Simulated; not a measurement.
# The cost of calculations on C32H14

The system is C32H14 in a periodic box. A run at the r²SCAN level (46 atoms, 1×1×1 k mesh) took 37 s, on 8 threads of an Intel Xeon Platinum 8259CL (Cascade Lake).

Cell: 46 atoms, edges of 21.728, 19.781 and 11.000 Å, angles of 90°. Single points with forces, run with an electronic-structure code. Settings: a 1×1×1 k mesh; no spin polarisation. Each one ran with 8 threads of an Intel Xeon Platinum 8259CL (Cascade Lake).

| Method | Basis | Gap (eV) | Largest force (eV/Å) | Wall time |
| --- | --- | --- | --- | --- |
| LDA | PAW, 420 eV | 1.92 | 0.613 | 7.2 s |
| PBE | PAW, 420 eV | 1.93 | 0.013 | 8.6 s |
| r²SCAN | PAW, 500 eV | 2.07 | 0.250 | 37 s |

No ratio to PBE is drawn for r²SCAN, since the runs differ in settings.

The r²SCAN run was launched with `dft run input.yaml --threads 8 --pin off --max-ram 15360MiB --backend cpu --events-out ev --progress --plain --runs-dir out`.

Times are wall-clock times, each measured once on a shared host, where other jobs can slow it. The program was a development build of December 2026, and later builds may differ in speed. Gaps lie between the cell's highest filled and lowest empty level on the k mesh. The results hold for the settings shown, and need not be converged.
